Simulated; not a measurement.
# The cost of calculations on Si2PH5

Si2PH5 has 8 atoms, and is taken here with a charge of +1 and with spin multiplicity 2. A run at the r²SCAN-D4/def2-SVP level (79 basis functions) needed 5.7 s, on 1 thread of an Arm Neoverse V2. Every run below took under ten seconds.

Neighbour distances: Si–P 2.21 to 2.33 Å, P–H 1.39 Å, Si–H 1.46 to 1.48 Å. Single points, computed with an electronic-structure code. Settings: unrestricted. Hardware for each run: 1 thread of an Arm Neoverse V2.
- r²SCAN-D4 (def2-SVP, 79 functions; no search from other starts): 5.7 s; energy −922.61527 hartree
- HF (STO-3G, 32 functions): 0.49 s; energy −910.82187 hartree

No ratio is drawn from the two times, since the runs differ in settings. ⟨S²⟩ of the unrestricted determinant reaches 0.98, against 0.75 for a pure spin state.

The r²SCAN-D4/def2-SVP run was launched with `dft run input.yaml --threads 1 --pin off --max-ram 2610MiB --events-out events.jsonl --progress --plain --runs-dir runs`.

Each time is the wall time of a single run on a shared host, where other jobs can slow it. The times of the program are those of a development build of December 2026. Unless noted, its times include a search for a lower state from other starts. Results belong to these settings; their convergence is not shown here.
